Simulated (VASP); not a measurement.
# How long does r²SCAN take for Zr2CCl2?

The system is a slab of composition Zr2CCl2. A run at the r²SCAN level (5 atoms, 12×12×1 k mesh) finished in 30 min in VASP, with 1 MPI rank on an Intel Xeon.

Cell: 5 atoms, edges of 3.410, 3.410 and 36.362 Å, angles of 90°, 90° and 120°. Single points with forces and stress, computed with VASP 6.6.1. Settings: a 12×12×1 k mesh; no spin polarisation. Each one ran with 1 MPI rank on an Intel Xeon.

| Method | Basis | Gap (eV) | Largest force (eV/Å) | Wall time |
| --- | --- | --- | --- | --- |
| PBE-D3(BJ) | PAW (C, Cl, Zr_sv), 520 eV | none | 0.014 | 6.8 min |
| r²SCAN | PAW (C, Cl, Zr_sv), 580 eV | none | 0.056 | 30 min |

No ratio is drawn from the two times, since the runs differ in settings. The time of r²SCAN includes a first step with PBE, which took 6.8 min.

Each step of the r²SCAN run was launched with `mpirun -np 1 vasp_std > vasp.out`.

Each time is the wall time of a single run on a shared host, where other jobs can slow it. Results belong to these settings; their convergence is not shown here.
